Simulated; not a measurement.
# Timings for CH6GeOS: PBE, CCSD(T) and more

CH6GeOS has 10 atoms, and is taken here as neutral and with spin multiplicity 1. A run at the CCSD(T)/def2-TZVPP level (236 basis functions) needed 39 s, on 8 threads of an Intel Xeon Platinum 8375C (Ice Lake). Every run below took under a minute.

Neighbour distances include: Ge–S 2.22 Å, Ge–O 1.77 Å, C–O 1.41 Å, Ge–H 1.53 to 1.54 Å. The geometry need not be a minimum. Single points, computed with an electronic-structure code. Each one ran with 8 threads of an Intel Xeon Platinum 8375C (Ice Lake).

| Method | Basis | Energy (hartree) | Correlation energy (hartree) | HOMO–LUMO gap (eV) | Wall time | Notes |
| --- | --- | --- | --- | --- | --- | --- |
| LDA | def2-TZVPP (236 functions) | −2586.75560 | – | – | 0.70 s |  |
| PBE-D4 | def2-TZVPP (236 functions) | −2591.60516 | – | – | 0.95 s |  |
| B97M-V | def2-TZVPP (236 functions) | −2591.71744 | – | – | 3.2 s |  |
| r²SCAN-D4 | def2-TZVPP (236 functions) | −2592.13001 | – | – | 1.6 s |  |
| HF | STO-3G (43 functions) | −2559.70829 | – | – | 0.15 s |  |
| B3LYP-D4 | def2-TZVPP (236 functions) | −2592.30866 | – | – | 1.3 s |  |
| PBE0-D4 | def2-TZVPP (236 functions) | −2591.70011 | – | 7.70 | 1.4 s |  |
| ωB97M-V | def2-TZVPP (236 functions) | −2592.03382 | – | – | 3.2 s |  |
| B2PLYP | def2-TZVPP (236 functions) | −2591.64247 | – | – | 2.4 s | 16 frozen orbitals |
| MP2 | def2-QZVPP (453 functions) | −2590.43865 | −1.16115 | – | 8.5 s | 16 frozen orbitals |
| RPA@PBE | def2-TZVPP (236 functions) | −2590.53724 | −1.38708 | – | 2.0 s | 16 frozen orbitals |
| CCSD(T) | def2-TZVPP (236 functions) | −2590.14247 | −0.92419 | – | 39 s | 16 frozen orbitals |

At the same numerical settings on the same kind of machine, B2PLYP/def2-TZVPP took about 0.76 times as long as B97M-V/def2-TZVPP, RPA@PBE/def2-TZVPP about 0.65 times and CCSD(T)/def2-TZVPP about 12 times. A ratio under one can come from fewer iterations or a quieter host. No ratio to B97M-V/def2-TZVPP is drawn for MP2/def2-QZVPP, since the runs differ in settings.

The CCSD(T)/def2-TZVPP run was launched with `dft run in.yaml --threads 8 --pin off --events-out ev --progress --plain --max-ram 19148MiB`.

Each time is the wall time of a single run on a host shared with other jobs, which makes it rough. The times of the program are those of a development build of December 2026. Unless noted, its times include a search for a lower state from other starts. Results belong to these settings; their convergence is not shown here.
